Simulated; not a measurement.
# The cost of calculations on Sr4O4

Sr4O4 has 8 atoms, and is taken here with a charge of −1 and with spin multiplicity 2. A run at the RPA@PBE/def2-TZVPD level (292 basis functions) needed 34 s, on 4 threads of an AMD EPYC 7R43 (Zen 3), building on an earlier run. Every run below took under a minute.

Neighbour distances: Sr–Sr 4.04 to 4.56 Å, Sr–O 2.19 to 2.23 Å. Single points, computed with an electronic-structure code. Settings: unrestricted; no search from other starts. Each one ran with 4 threads of an AMD EPYC 7R43 (Zen 3).

| Method | Basis | Energy (hartree) | Correlation energy (hartree) | Wall time | Notes |
| --- | --- | --- | --- | --- | --- |
| PBE-D4 | def2-TZVPD (292 functions) | −423.90328 | – | 13 s | core potential; started from an earlier run; also forces |
| r²SCAN-D4 | def2-TZVPD (292 functions) | −424.10172 | – | 29 s | core potential; started from an earlier run |
| HF | STO-3G (108 functions) | −12691.37015 | – | 16 s |  |
| B3LYP-D4 | def2-TZVPD (292 functions) | −424.24143 | – | 36 s | core potential; started from an earlier run |
| PBE0-D4 | def2-TZVPD (292 functions) | −423.82409 | – | 24 s | core potential; started from an earlier run |
| r²SCANh-D4 | def2-TZVPD (292 functions) | −424.03629 | – | 49 s | core potential; started from an earlier run |
| PBE-QIDH | def2-TZVPD (292 functions) | −423.56109 | – | 34 s | 4 frozen orbitals; core potential; started from an earlier run |
| MP2 | def2-TZVPD (292 functions) | −422.95628 | −1.75959 | 26 s | 4 frozen orbitals; core potential; started from an earlier run |
| RPA@PBE | def2-TZVPD (292 functions) | −423.64317 | −2.57856 | 34 s | 4 frozen orbitals; core potential; started from an earlier run |

No ratio to PBE-D4/def2-TZVPD is drawn for the higher levels, since the runs differ in settings. The highest filled level lies above zero in at least one run, where the extra charge is then held only by the finite basis. ⟨S²⟩ of the unrestricted determinant reaches 3.77, against 0.75 for a pure spin state.

The RPA@PBE/def2-TZVPD run was launched with `dft run in.yaml --threads 4 --pin off --events-out ev --progress --plain --max-ram 4787MiB`.

Times are wall-clock times, each measured once on a host shared with other jobs, which makes it rough. The program was a development build of December 2026, and later builds may differ in speed. The results hold for the settings shown, and need not be converged.
